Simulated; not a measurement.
How long does MP2 take for AlSiPH7?

AlSiPH7 (SMILES [AlH2][PH2][SiH3]) has 10 atoms, and is taken here as neutral and with spin multiplicity 2. A run at the MP2/def2-TZVPP level (224 basis functions) finished in 8.7 s, on 2 threads of an Intel Xeon Platinum 8259CL (Cascade Lake). Every run below took under a minute.

Neighbour distances include: Si–P 2.30 Å, Al–P 2.51 Å, P–H 1.43 to 1.45 Å, Si–H 1.49 to 1.50 Å. Single points, run with an electronic-structure code. Settings: unrestricted. Each one ran with 2 threads of an Intel Xeon Platinum 8259CL (Cascade Lake).

Method   Basis                       Energy (hartree)  Correlation energy (hartree)  Dipole (D)  Wall time  Notes
PBE0     def2-TZVPD (192 functions)  −877.07702        –                             3.96        12 s       also forces
MP2      def2-TZVPP (224 functions)  −876.01583        −0.36972                      –           8.7 s      15 frozen orbitals
CCSD(T)  def2-SVP (89 functions)     −875.70216        −0.36539                      –           9.0 s      15 frozen orbitals

No ratio to PBE0/def2-TZVPD is drawn for MP2/def2-TZVPP or CCSD(T)/def2-SVP, since the runs differ in settings.

Another geometry was used too. Neighbour distances include: Si–P 2.24 Å, Al–P 2.47 Å, P–H 1.40 to 1.43 Å, Si–H 1.46 to 1.47 Å. Single point, computed with an electronic-structure code. Settings: def2-SVP (89 functions); unrestricted; no search from other starts. r²SCAN-D4 took 3.9 s on 2 threads of an Intel Xeon Platinum 8259CL (Cascade Lake). Result: energy −877.04112 hartree.

The MP2/def2-TZVPP run was launched with:
    dft run input.yaml --threads 2 --pin off --max-ram 4350MiB --events-out events.jsonl --progress --plain --runs-dir runs

Times are wall-clock times, each measured once on a host shared with other jobs, which makes it rough. The times of the program are those of a development build of December 2026. Unless noted, its times include a search for a lower state from other starts. The results hold for the settings shown, and need not be converged.
